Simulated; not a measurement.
# C2H8InSi: results and run times by method

C2H8InSi (SMILES C[SiH2][In+][CH3]) has 12 atoms, and is taken here with a charge of +1 and with spin multiplicity 3, which need not be its ground state. A run at the PBE0/def2-TZVPD level (245 basis functions) finished in 31 s, on 2 threads of an Intel Xeon 6975P-C (Granite Rapids).

Neighbour distances include: In–Si 2.61 Å, In–C 2.13 Å, Si–C 1.87 Å, Si–H 1.49 Å. Single point, computed with an electronic-structure code. Settings: def2-TZVPD (245 functions); unrestricted; core potential. PBE0 took 31 s on 2 threads of an Intel Xeon 6975P-C (Granite Rapids). Result: energy −560.09822 hartree.

Neighbour distances include: In–Si 2.61 Å, In–C 2.13 Å, Si–C 1.87 Å, Si–H 1.49 Å. Single point, run with an electronic-structure code. Settings: def2-SVP (112 functions); unrestricted; no search from other starts; core potential. r²SCAN-D4 took 3.3 s on 2 threads of an Intel Xeon 6975P-C (Granite Rapids). Result: energy −560.11632 hartree.

The PBE0/def2-TZVPD run was launched with `dft run input.yaml --threads 2 --pin off --max-ram 4350MiB --events-out events.jsonl --progress --plain --runs-dir runs`.

Each time is the wall time of a single run on a host shared with other jobs, which makes it rough. The program was a development build of December 2026, and later builds may differ in speed. Unless noted, its times include a search for a lower state from other starts. Results belong to these settings; their convergence is not shown here.
